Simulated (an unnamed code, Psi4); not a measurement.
How long does CCSD(T) take for C6H12O?

C6H12O has 19 atoms, and is taken here with a charge of +1 and with spin multiplicity 2. A run at the CCSD(T)/def2-TZVPP level (385 basis functions) took 2.9 min in the unnamed code, on one NVIDIA H100 GPU and 2 threads of an AMD EPYC 7R13 (Zen 3).

Neighbour distances: C–O 1.34 to 1.41 Å, C–C 1.33 to 1.52 Å, C–H 1.08 to 1.10 Å. Single points, run with the unnamed code. Settings: unrestricted. Each run used one NVIDIA H100 GPU and 2 threads of an AMD EPYC 7R13 (Zen 3).

Method     Basis                       Energy (hartree)  Correlation energy (hartree)  Wall time  Notes
PBE-D4     def2-TZVPP (385 functions)  −310.45797        –                             11 s
r²SCAN-D4  def2-TZVPP (385 functions)  −310.67503        –                             10 s
B3LYP-D4   def2-TZVPP (385 functions)  −310.88539        –                             8.5 s
PBE0-D4    def2-TZVPP (385 functions)  −310.49097        –                             7.5 s
ωB97M-V    def2-TZVPP (385 functions)  −310.69669        –                             8.0 s
B2PLYP     def2-TZVPP (385 functions)  −310.57612        –                             7.0 s      7 frozen orbitals
MP2        def2-QZVPP (759 functions)  −310.16957        −1.29280                      13 s       7 frozen orbitals
CCSD(T)    def2-TZVPP (385 functions)  −310.19563        −1.33324                      2.9 min    7 frozen orbitals

No ratio to PBE-D4/def2-TZVPP is drawn for the higher levels, because of different settings or searches for a lower state.

Another geometry was used too. Neighbour distances: C–O 1.34 to 1.42 Å, C–C 1.33 to 1.52 Å, C–H 1.08 to 1.10 Å. Single points, run with Psi4 1.11. Settings: def2-SVP (158 functions); unrestricted.

Method   Energy (hartree)  Correlation energy (hartree)  Notes
BLYP     −310.35350        –                             density fitting
r²SCAN   −310.31883        –                             density fitting; also forces
HF       −308.51220        –                             density fitting; also forces
ωB97M-V  −310.33633        –                             density fitting
B2PLYP   −310.15499        –                             7 frozen orbitals; density fitting; density fitting for correlation
MP2      −309.50062        −0.98842                      7 frozen orbitals; fitted SCF

No ratio to BLYP is drawn for the higher levels, because of different hardware or settings or possibly different loads on the hosts.

The CCSD(T)/def2-TZVPP run was launched with:
    dft run in.yaml --threads 2 --pin off --events-out ev --progress --plain --max-ram 32768MiB --backend cuda --devices 0, --max-vram 18GiB

Each time is the wall time of a single run on a host shared with other jobs, which makes it rough. Other jobs may have used the GPU too. The unnamed code was a development build of December 2026, and later builds may differ in speed. Unless noted, its times include a search for a lower state from other starts. The results hold for the settings shown, and need not be converged.
